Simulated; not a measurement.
# C4H13NSn at 8 levels of theory: results, times and hardware

C4H13NSn has 19 atoms, and is taken here as neutral and with spin multiplicity 1. A run at the CCSD(T)/def2-SVP level (161 basis functions) needed 68 s, on 4 threads of an Arm Neoverse V2, building on an earlier run. Every run below took under five minutes.

Neighbour distances include: Sn–N 2.08 Å, Sn–C 2.17 to 2.18 Å, C–N 1.45 Å, Sn–H 1.74 Å. Single points, computed with an electronic-structure code. Settings: no search from other starts; core potential; started from an earlier run. Each one ran with 4 threads of an Arm Neoverse V2.

| Method | Basis | Energy (hartree) | Correlation energy (hartree) | HOMO–LUMO gap (eV) | Dipole (D) | Wall time | Notes |
| --- | --- | --- | --- | --- | --- | --- | --- |
| PBE-D4 | def2-TZVP (283 functions) | −429.06822 | – | 3.99 | 1.09 | 4.1 s | also forces |
| revPBE-D4 | def2-TZVP (283 functions) | −429.38063 | – | 4.03 | – | 3.3 s |  |
| r²SCAN-D4 | def2-TZVP (283 functions) | −429.30774 | – | 4.60 | – | 7.0 s |  |
| BHLYP-D4 | def2-TZVP (283 functions) | −429.16184 | – | 8.03 | – | 6.0 s |  |
| PBE0-D4 | def2-TZVP (283 functions) | −429.11065 | – | 6.14 | – | 5.5 s |  |
| ωB97M-V | def2-TZVP (283 functions) | −429.17909 | – | 9.80 | – | 16 s |  |
| MP2 | def2-TZVP (283 functions) | −428.11877 | −1.23216 | – | – | 6.5 s | 9 frozen orbitals |
| CCSD(T) | def2-SVP (161 functions) | −427.63113 | −0.98841 | – | – | 68 s | 9 frozen orbitals |

No ratio to PBE-D4/def2-TZVP is drawn for the higher levels, since the runs differ in settings.

The CCSD(T)/def2-SVP run was launched with `dft run in.yaml --threads 4 --pin off --events-out ev --progress --plain --max-ram 4787MiB`.

Each time is the wall time of a single run on a shared host, where other jobs can slow it. The times of the program are those of a development build of December 2026. The results hold for the settings shown, and need not be converged.
